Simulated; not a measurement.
# What r²SCAN and CCSD(T) cost for C6H9NO

C6H9NO (SMILES C#CCCN=C(C)O) has 17 atoms, and is taken here as neutral and with spin multiplicity 1. A run at the CCSD(T)/def2-SVP level (157 basis functions) finished in 75 s, on 2 threads of an Intel Xeon at 2.7 GHz. Every run below took under five minutes.

Neighbour distances include: C–O 1.36 Å, C–N 1.28 to 1.44 Å, C–C 1.22 to 1.55 Å, O–H 0.98 Å. Single points, run with an electronic-structure code. Each run used 2 threads of an Intel Xeon at 2.7 GHz.

| Method | Basis | Energy (hartree) | Correlation energy (hartree) | Wall time | Notes |
| --- | --- | --- | --- | --- | --- |
| MP2 | def2-TZVPP (374 functions) | −363.24393 | −1.41872 | 24 s | 8 frozen orbitals |
| CCSD(T) | def2-SVP (157 functions) | −362.67593 | −1.26164 | 75 s | 8 frozen orbitals |

No ratio is drawn from the two times, since the runs differ in settings.

Another geometry was used too. Neighbour distances include: C–O 1.36 Å, C–N 1.26 to 1.44 Å, C–C 1.20 to 1.54 Å, O–H 0.97 Å. Single point, run with an electronic-structure code. Settings: def2-SVP (157 functions); no search from other starts. r²SCAN-D4 took 2.4 s on 2 threads of an Intel Xeon at 2.7 GHz. Result: energy −363.46934 hartree, HOMO–LUMO gap 5.73 eV.

The CCSD(T)/def2-SVP run was launched with `dft run input.yaml --threads 2 --pin off --max-ram 5220MiB --events-out events.jsonl --progress --plain --runs-dir runs`.

Times are wall-clock times, each measured once on a host shared with other jobs, which makes it rough. The program was a development build of December 2026, and later builds may differ in speed. Unless noted, its times include a search for a lower state from other starts. The results hold for the settings shown, and need not be converged.
